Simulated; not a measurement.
# What HF and r²SCAN cost for CH3AlOSn

CH3AlOSn has 7 atoms, and is taken here as neutral and with spin multiplicity 1. A run at the r²SCAN-D4/def2-SVP level (87 basis functions) needed 2.9 s, on 1 thread of an Arm Neoverse V1. Every run below took under ten seconds.

Neighbour distances include: Sn–C 2.29 Å, Al–O 1.57 Å, Al–C 2.00 Å, Sn–H 1.83 Å. Single points, computed with an electronic-structure code. Hardware for each run: 1 thread of an Arm Neoverse V1.

| Method | Basis | Energy (hartree) | Wall time | Notes |
| --- | --- | --- | --- | --- |
| r²SCAN-D4 | def2-SVP (87 functions) | −571.64720 | 2.9 s | no search from other starts; core potential |
| HF | STO-3G (49 functions) | −6315.17213 | 0.68 s |  |

No ratio is drawn from the two times, since the runs differ in settings.

The r²SCAN-D4/def2-SVP run was launched with `dft run input.yaml --threads 1 --pin off --max-ram 2610MiB --events-out events.jsonl --progress --plain --runs-dir runs`.

Each time is the wall time of a single run on a shared host, where other jobs can slow it. The program was a development build of December 2026, and later builds may differ in speed. Unless noted, its times include a search for a lower state from other starts. The results hold for the settings shown, and need not be converged.
